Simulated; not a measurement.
# What PBEsol and HSE06 cost for Zn48HO48

The system is a supercell of composition Zn48HO48 with a charge of −1 per cell. A relaxation of the atoms at the HSE06 level (97 atoms, 1×1×1 shifted k mesh) needed 53 s, on one NVIDIA GB200 GPU and 8 threads of an Arm Neoverse V2.

Starting cell: 97 atoms, edges of 9.690, 11.189 and 10.429 Å, angles of 90°, 11.66 Å³ per atom. Relaxation of the atoms, run with an electronic-structure code. Further output: populations and analysis of states. Settings: plane waves to 420 eV with PAW; a 1×1×1 shifted k mesh; no spin polarisation; symmetry off. HSE06 took 53 s on one NVIDIA GB200 GPU and 8 threads of an Arm Neoverse V2. Result: gap 2.16 eV.

Starting cell: 97 atoms, edges of 9.690, 11.189 and 10.429 Å, angles of 90°, 11.66 Å³ per atom. Its atoms' positions may differ from those above. Relaxation of the atoms, run with an electronic-structure code. Further output: populations. Settings: plane waves to 420 eV with PAW; a 1×1×1 shifted k mesh; no spin polarisation; symmetry off. PBEsol took 4.9 s on one NVIDIA GB200 GPU and 8 threads of an Arm Neoverse V2. Result: gap 0.95 eV.

The HSE06 run was launched with `dft run in.yaml --threads 8 --pin off --max-ram 118750MiB --runs-dir r --events-out ev --progress --plain --backend cuda --devices 0, --max-vram 170GiB`.

Times are wall-clock times, each measured once on a host shared with other jobs, which makes it rough. Other jobs may have used the GPU too. The program was a development build of December 2026, and later builds may differ in speed. Gaps lie between the cell's highest filled and lowest empty level on the k mesh. Results belong to these settings; their convergence is not shown here.
